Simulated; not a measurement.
# Timings for CH5ClOSi2: PBE, CCSD(T) and more

CH5ClOSi2 (SMILES Cl[SiH]1CO[SiH2]1) has 10 atoms, and is taken here as neutral and with spin multiplicity 1. A run at the CCSD(T)/def2-TZVPP level (258 basis functions) needed 2.6 min, on 4 threads of an Arm Neoverse V1.

Neighbour distances include: Si–Cl 2.06 Å, Si–Si 2.32 Å, Si–O 1.67 Å, Si–C 1.92 Å. Single points, computed with an electronic-structure code. Each run used 4 threads of an Arm Neoverse V1.

| Method | Basis | Energy (hartree) | Correlation energy (hartree) | HOMO–LUMO gap (eV) | Dipole (D) | Wall time | Notes |
| --- | --- | --- | --- | --- | --- | --- | --- |
| PBE-D4 | def2-TZVPP (258 functions) | −1155.04429 | – | 5.04 | 0.67 | 3.5 s | also forces |
| r²SCAN-D4 | def2-TZVPP (258 functions) | −1155.51604 | – | 5.62 | 0.71 | 6.5 s | also forces |
| B3LYP-D4 | def2-TZVPP (258 functions) | −1155.73012 | – | 6.71 | 0.77 | 6.0 s | also forces |
| PBE0-D4 | def2-TZVPP (258 functions) | −1155.14262 | – | 7.08 | – | 4.2 s |  |
| ωB97X-V | def2-TZVPP (258 functions) | −1155.46291 | – | 11.37 | – | 10 s |  |
| B2PLYP | def2-TZVPP (258 functions) | −1155.19926 | – | – | – | 6.5 s | 17 frozen orbitals |
| MP2 | def2-QZVPP (474 functions) | −1154.07282 | −0.89358 | – | – | 24 s | 17 frozen orbitals |
| CCSD(T) | def2-TZVPP (258 functions) | −1154.05821 | −0.91513 | – | – | 2.6 min | 17 frozen orbitals |

At the same numerical settings on the same kind of machine, r²SCAN-D4/def2-TZVPP took about 1.9 times as long as PBE-D4/def2-TZVPP, and B3LYP-D4/def2-TZVPP about 1.7 times. No ratio to PBE-D4/def2-TZVPP is drawn for the other higher levels, since the runs differ in settings.

The CCSD(T)/def2-TZVPP run was launched with `dft run in.yaml --threads 4 --pin off --events-out ev --progress --plain --max-ram 10444MiB`.

Times are wall-clock times, each measured once on a host shared with other jobs, which makes it rough. The program was a development build of December 2026, and later builds may differ in speed. Unless noted, its times include a search for a lower state from other starts. Results belong to these settings; their convergence is not shown here.
